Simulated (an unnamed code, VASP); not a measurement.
# Mg3P4Te: results and run times by method

The system is a crystal of composition Mg3P4Te. A relaxation of cell and atoms at the r²SCAN+rVV10 level (8 atoms, 6×4×4 k mesh) took 59 min in VASP, with 1 MPI rank on an Intel Xeon (Emerald Rapids).

Starting cell: 8 atoms, space group Pmmm, edges of 3.553, 5.411 and 8.016 Å, angles of 90°, 19.26 Å³ per atom. Relaxation of cell and atoms, computed with VASP 6.6.1. Settings: plane waves to 660 eV with PAW (Mg, P, Te); a 6×4×4 k mesh; no spin polarisation. r²SCAN+rVV10 took 59 min with 1 MPI rank on an Intel Xeon (Emerald Rapids). Result: relaxed volume 19.39 Å³/atom, no gap.

The time of r²SCAN+rVV10 includes a first relaxation with PBE, which took 8.3 min.

Starting cell: 8 atoms, space group P1, edges of 3.615, 5.355 and 7.920 Å, angles of 88.6°, 90.9° and 90.5°, 19.16 Å³ per atom. Relaxation of cell and atoms, run with the unnamed code. Settings: plane waves to 420 eV with PAW; a 6×4×2 k mesh; no spin polarisation; PBEsol on 4 threads of an Arm Neoverse V2. Result: relaxed volume 19.29 Å³/atom, no gap.

Each step of the r²SCAN+rVV10 run was launched with `mpirun -np 1 vasp_std > vasp.out`.

Times are wall-clock times, each measured once on a host shared with other jobs, which makes it rough. Results belong to these settings; their convergence is not shown here.
